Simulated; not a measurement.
# Li4N: results and run times by method

Li4N has 5 atoms, and is taken here as neutral and with spin multiplicity 2. A run at the PBE0-D4/def2-TZVP level (87 basis functions) finished in 1.3 s, on 4 threads of an Arm Neoverse V2. Every run below took under ten seconds.

Neighbour distances: Li–N 1.78 Å, Li–Li 2.90 to 2.91 Å. Single points, run with an electronic-structure code. Settings: def2-TZVP (87 functions); unrestricted. Hardware for each run: 4 threads of an Arm Neoverse V2.

| Method | Energy (hartree) | Wall time | Notes |
| --- | --- | --- | --- |
| PBE-D4 | −84.72766 | 0.75 s | no search from other starts; started from an earlier run |
| r²SCAN-D4 | −84.82994 | 1.8 s | no search from other starts; started from an earlier run |
| PBE0-D4 | −84.73196 | 1.3 s |  |

No ratio to PBE-D4 is drawn for r²SCAN-D4 or PBE0-D4, because of different settings or a start from an earlier run.

The PBE0-D4 run was launched with `dft run in.yaml --threads 4 --pin off --events-out ev --progress --plain --max-ram 3916MiB`.

Times are wall-clock times, each measured once on a shared host, where other jobs can slow it. The times of the program are those of a development build of December 2026. Unless noted, its times include a search for a lower state from other starts. Results belong to these settings; their convergence is not shown here.
